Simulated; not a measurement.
Sn8 at 3 levels of theory: results, times and hardware

Sn8 has 8 atoms, and is taken here with a charge of −1 and with spin multiplicity 2. A run at the PBE0-D4/def2-SVP level (208 basis functions) needed 35 s, on 4 threads of an Arm Neoverse V2.

Neighbour distances: Sn–Sn 2.84 to 3.19 Å. Single points, computed with an electronic-structure code. Settings: def2-SVP (208 functions); unrestricted; no search from other starts; core potential. Each one ran with 4 threads of an Arm Neoverse V2.

Method     Energy (hartree)  Wall time  Notes
PBE-D4     −1714.84771       12 s       started from an earlier run
r²SCAN-D4  −1715.45312       32 s       started from an earlier run
PBE0-D4    −1714.88541       35 s

No ratio to PBE-D4 is drawn for r²SCAN-D4 or PBE0-D4, because of different settings or a start from an earlier run.

The PBE0-D4 run was launched with:
    dft run in.yaml --threads 4 --pin off --events-out ev --progress --plain --max-ram 6963MiB

Times are wall-clock times, each measured once on a host shared with other jobs, which makes it rough. The times of the program are those of a development build of December 2026. Results belong to these settings; their convergence is not shown here.
